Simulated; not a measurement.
# How long does CCSD(T) take for C5H9GeN?

C5H9GeN (SMILES N#C[C]1([GeH3])CCC1) has 16 atoms, and is taken here as neutral and with spin multiplicity 1. A run at the CCSD(T)/def2-SVP level (161 basis functions) took 4.4 min, on 2 threads of an AMD EPYC (Zen 3). Every run below took under five minutes.

Neighbour distances include: Ge–C 1.99 Å, C–N 1.16 Å, C–C 1.45 to 1.56 Å, Ge–H 1.54 Å. Single points, run with an electronic-structure code. Each run used 2 threads of an AMD EPYC (Zen 3).
- MP2 (def2-TZVPP, 360 functions; 15 frozen orbitals): 80 s; energy −2325.71681 hartree, correlation energy −1.27770 hartree
- CCSD(T) (def2-SVP, 161 functions; 15 frozen orbitals): 4.4 min; energy −2325.06466 hartree, correlation energy −1.16459 hartree

No cost ratio is given, since the runs differ in settings.

Another geometry was used too. Neighbour distances include: Ge–C 2.00 Å, C–N 1.15 Å, C–C 1.43 to 1.55 Å, Ge–H 1.49 to 1.50 Å. Single point, run with an electronic-structure code. Settings: def2-SVP (161 functions); no search from other starts. r²SCAN-D4 took 14 s on 2 threads of an AMD EPYC (Zen 3). Result: energy −2327.04300 hartree, HOMO–LUMO gap 6.79 eV.

The CCSD(T)/def2-SVP run was launched with `dft run input.yaml --threads 2 --pin off --max-ram 5220MiB --events-out events.jsonl --progress --plain --runs-dir runs`.

Each time is the wall time of a single run on a shared host, where other jobs can slow it. The times of the program are those of a development build of December 2026. Unless noted, its times include a search for a lower state from other starts. The results hold for the settings shown, and need not be converged.
